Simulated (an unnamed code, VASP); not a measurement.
# ZrCl: results and run times by method

The system is a crystal of composition ZrCl.

Starting cell: 4 atoms, space group R-3m, edges of 9.273 Å, angles of 21.4°, 23.27 Å³ per atom. Relaxations of cell and atoms, computed with the unnamed code. Settings: no spin polarisation.

| Method | Basis | k mesh | Relaxed volume (Å³/atom) | Gap (eV) | Wall time | Hardware |
| --- | --- | --- | --- | --- | --- | --- |
| PBE-D3(BJ) | PAW, 420 eV | 18×18×18 | 22.20 | none | 8.2 min | 1 thread, Arm Neoverse V1 |
| r²SCAN | PAW, 500 eV | 15×15×15 | 23.55 | none | 4.0 min | 1 thread, Intel Xeon 6975P-C (Granite Rapids) |

No cost ratio is given, since the runs differ in hardware and settings.

Another cell: 4 atoms, space group R-3m, edges of 3.359, 3.359 and 9.180 Å, angles of 79.5°, 100.5° and 120°, 21.92 Å³ per atom. Single point with forces and stress, computed with VASP 6.6.1. Settings: plane waves to 400 eV with PAW (Cl, Zr_sv); a 4×4×4 k mesh; no spin polarisation; PBE0. Result: no gap, pressure 3.9 GPa, largest force 1.298 eV/Å.

The forces show that the atoms are well away from equilibrium.

Each step of the PBE0 run was launched with `mpirun -np 1 vasp_std > vasp.out`.

Each time is the wall time of a single run on a host shared with other jobs, which makes it rough. The times of the unnamed code are those of a development build of December 2026. The 4×4×4 mesh is coarse, and a denser one would cost more. The results hold for the settings shown, and need not be converged.
